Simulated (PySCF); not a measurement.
What PBE and B3LYP cost for C13H10N4O

C13H10N4O (SMILES N#Cc1cnc2n(c1=O)CCN2c1ccccc1) has 28 atoms, and is taken here as neutral and with spin multiplicity 1. An NMR calculation at the B3LYP/pcSseg-1 level (356 basis functions) took 7.0 min in PySCF, on 1 thread of an Intel Xeon Platinum 8259CL (Cascade Lake).

Neighbour distances: C–O 1.21 Å, C–N 1.15 to 1.46 Å, C–C 1.37 to 1.53 Å, C–H 1.08 to 1.10 Å. NMR calculations, computed with PySCF 2.14.0 (with in-house routines). Settings: pcSseg-1 (356 functions); density fitting. Each one ran with 1 thread of an Intel Xeon Platinum 8259CL (Cascade Lake).

Method  Mean C shielding (ppm)  Mean H shielding (ppm)  HOMO–LUMO gap (eV)  Wall time
PBE     63.0                    25.15                   3.06                14 min
B3LYP   59.6                    25.35                   4.44                7.0 min
PBE0    65.1                    25.15                   4.81                8.7 min

No ratio to PBE is drawn for B3LYP or PBE0, because of possibly different loads on the hosts. A busy host probably lengthened the runs of PBE, B3LYP and PBE0.

Times are wall-clock times, each measured once on a shared host, where other jobs can slow it. The results hold for the settings shown, and need not be converged.
